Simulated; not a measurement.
# BSiH4Cl at 6 levels of theory: results, times and hardware

BSiH4Cl has 7 atoms, and is taken here as neutral and with spin multiplicity 1. A run at the CCSD(T)/def2-TZVPP level (171 basis functions) took 14 s, on 2 threads of an Intel Xeon 6975P-C (Granite Rapids). Every run below took under a minute.

Neighbour distances: B–Si 1.83 Å, Cl–H 1.28 Å, Si–H 1.48 Å, B–H 1.18 Å. No bond of normal length joins BSiH3 and HCl, which come within 3.61 Å. Single points, computed with an electronic-structure code. Settings: def2-TZVPP (171 functions). Each run used 2 threads of an Intel Xeon 6975P-C (Granite Rapids).
- PBE-D4: 1.3 s; energy −776.46868 hartree
- r²SCAN-D4: 2.0 s; energy −776.77367 hartree
- B3LYP-D4: 1.5 s; energy −776.90874 hartree
- PBE0-D4: 1.4 s; energy −776.53966 hartree, HOMO–LUMO gap 3.06 eV
- ωB97M-V: 3.9 s; energy −776.78132 hartree
- CCSD(T) (11 frozen orbitals): 14 s; energy −775.84808 hartree, correlation energy −0.49328 hartree

With matching settings and hardware, r²SCAN-D4 took about 1.5 times as long as PBE-D4, ωB97M-V about 3.0 times and CCSD(T) about 10 times.

The CCSD(T) run was launched with `dft run in.yaml --threads 2 --pin off --events-out ev --progress --plain --max-ram 4352MiB`.

Each time is the wall time of a single run on a shared host, where other jobs can slow it. The program was a development build of December 2026, and later builds may differ in speed. Unless noted, its times include a search for a lower state from other starts. The results hold for the settings shown, and need not be converged.
